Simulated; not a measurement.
# What r²SCAN and PBE0 cost for CHBClF

CHBClF (SMILES FB=CCl) has 5 atoms, and is taken here as neutral and with spin multiplicity 3, which need not be its ground state. A run at the PBE0/def2-TZVPD level (169 basis functions) finished in 12 s, on 2 threads of an AMD EPYC (Zen 3).

Neighbour distances: C–Cl 1.74 Å, B–F 1.28 Å, B–C 1.39 Å, C–H 1.08 Å. Single point, computed with an electronic-structure code. Settings: def2-TZVPD (169 functions); unrestricted. PBE0 took 12 s on 2 threads of an AMD EPYC (Zen 3). Result: energy −623.24446 hartree.

Another geometry was used too. Neighbour distances: C–Cl 1.76 Å, B–F 1.28 Å, B–C 1.39 Å, C–H 1.08 Å. Single point, computed with an electronic-structure code. Settings: def2-SVP (65 functions); unrestricted; no search from other starts. r²SCAN-D4 took 4.5 s on 2 threads of an AMD EPYC (Zen 3). Result: energy −623.11262 hartree.

The PBE0/def2-TZVPD run was launched with `dft run input.yaml --threads 2 --pin off --max-ram 4350MiB --events-out events.jsonl --progress --plain --runs-dir runs`.

Times are wall-clock times, each measured once on a host shared with other jobs, which makes it rough. The times of the program are those of a development build of December 2026. Unless noted, its times include a search for a lower state from other starts. Results belong to these settings; their convergence is not shown here.
